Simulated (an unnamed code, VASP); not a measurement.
BiPO4: results and run times by method

The system is a crystal of composition BiPO4. A relaxation of cell and atoms at the r²SCAN+rVV10 level (6 atoms, 6×6×6 k mesh) finished in 26 min in VASP, with 1 MPI rank on an Intel Xeon.

Starting cell: 6 atoms, space group F-43m, edges of 4.939 Å, angles of 60°, 14.20 Å³ per atom. Relaxation of cell and atoms, run with VASP 6.6.1. Settings: plane waves to 660 eV with PAW (Bi_d, O, P); a 6×6×6 k mesh; no spin polarisation. r²SCAN+rVV10 took 26 min with 1 MPI rank on an Intel Xeon. Result: relaxed volume 14.06 Å³/atom, gap 1.14 eV.

The time of r²SCAN+rVV10 includes a first relaxation with PBE, which took 3.7 min.

Starting cell: 6 atoms, space group F-43m, edges of 4.863 Å, angles of 60°, 13.56 Å³ per atom. Relaxation of cell and atoms, computed with the unnamed code. Settings: plane waves to 420 eV with PAW; a 3×3×3 k mesh; no spin polarisation; PBE. Result: relaxed volume 11.77 Å³/atom, no gap.

Each step of the r²SCAN+rVV10 run was launched with:
    mpirun -np 1 vasp_std > vasp.out

Each time is the wall time of a single run on a shared host, where other jobs can slow it. The unnamed code was a development build of December 2026. Gaps are read on the k mesh, which can miss the band edges. The 3×3×3 mesh is coarse, and a denser one would cost more. The results hold for the settings shown, and need not be converged.
